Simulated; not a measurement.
# Al30NO48: results and run times by method

The system is a supercell of composition Al30NO48 with a charge of −1 per cell. A run at the HSE06 level (79 atoms, 1×1×1 k mesh) needed 24 s, on 8 threads of an Intel Xeon 6975P-C (Granite Rapids), building on an earlier run. Every run below took under a minute.

Cell: 79 atoms, edges of 10.361 Å, angles of 55.3°, 8.87 Å³ per atom. Single points with forces, computed with an electronic-structure code. Settings: no spin polarisation. Each run used 8 threads of an Intel Xeon 6975P-C (Granite Rapids).

| Method | Basis | k mesh | Gap (eV) | Largest force (eV/Å) | Wall time | Notes |
| --- | --- | --- | --- | --- | --- | --- |
| PBE | PAW (an earlier set), 420 eV | 2×2×2 shifted | 1.25 | 0.048 | 14 s | started from an earlier run; also populations and analysis of states |
| r²SCAN | PAW (an earlier set), 500 eV | 1×1×1 | 1.55 | 0.526 | 5.0 s |  |
| HSE06 | PAW (an earlier set), 420 eV | 1×1×1 | 2.82 | 1.517 | 24 s | started from an earlier run; also populations and analysis of states |

No ratio to PBE is drawn for r²SCAN or HSE06, since the runs differ in settings.

The HSE06 run was launched with `dft run input.yaml --threads 8 --pin off --max-ram 19783MiB --backend cpu --events-out ev --progress --plain --runs-dir out`.

Each time is the wall time of a single run on a host shared with other jobs, which makes it rough. The program was a development build of December 2026, and later builds may differ in speed. Gaps lie between the cell's highest filled and lowest empty level on the k mesh. The 1×1×1 mesh is coarse, and a denser one would cost more. The results hold for the settings shown, and need not be converged.
